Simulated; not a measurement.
# SiNH2OCl3 at 2 levels of theory: results, times and hardware

SiNH2OCl3 (SMILES NO[Si](Cl)(Cl)Cl) has 8 atoms, and is taken here as neutral and with spin multiplicity 3, which need not be its ground state. A run at the PBE0/def2-SVPD level (164 basis functions) took 9.0 s, on 2 threads of an Intel Xeon 6975P-C (Granite Rapids). Every run below took under ten seconds.

Neighbour distances: Si–Cl 2.04 Å, Si–O 1.66 Å, N–O 1.45 Å, N–H 1.02 Å. Single point, computed with an electronic-structure code. Settings: def2-SVPD (164 functions); unrestricted. PBE0 took 9.0 s on 2 threads of an Intel Xeon 6975P-C (Granite Rapids). Result: energy −1799.88411 hartree.

Another geometry was used too. Neighbour distances: Si–Cl 1.99 to 2.02 Å, Si–O 1.63 Å, N–O 1.44 Å, N–H 1.02 Å. Single point, run with an electronic-structure code. Settings: def2-SVP (110 functions); unrestricted; no search from other starts. r²SCAN-D4 took 2.2 s on 2 threads of an Intel Xeon 6975P-C (Granite Rapids). Result: energy −1800.40114 hartree.

The PBE0/def2-SVPD run was launched with `dft run input.yaml --threads 2 --pin off --max-ram 4350MiB --events-out events.jsonl --progress --plain --runs-dir runs`.

Each time is the wall time of a single run on a host shared with other jobs, which makes it rough. The program was a development build of December 2026, and later builds may differ in speed. Unless noted, its times include a search for a lower state from other starts. Results belong to these settings; their convergence is not shown here.
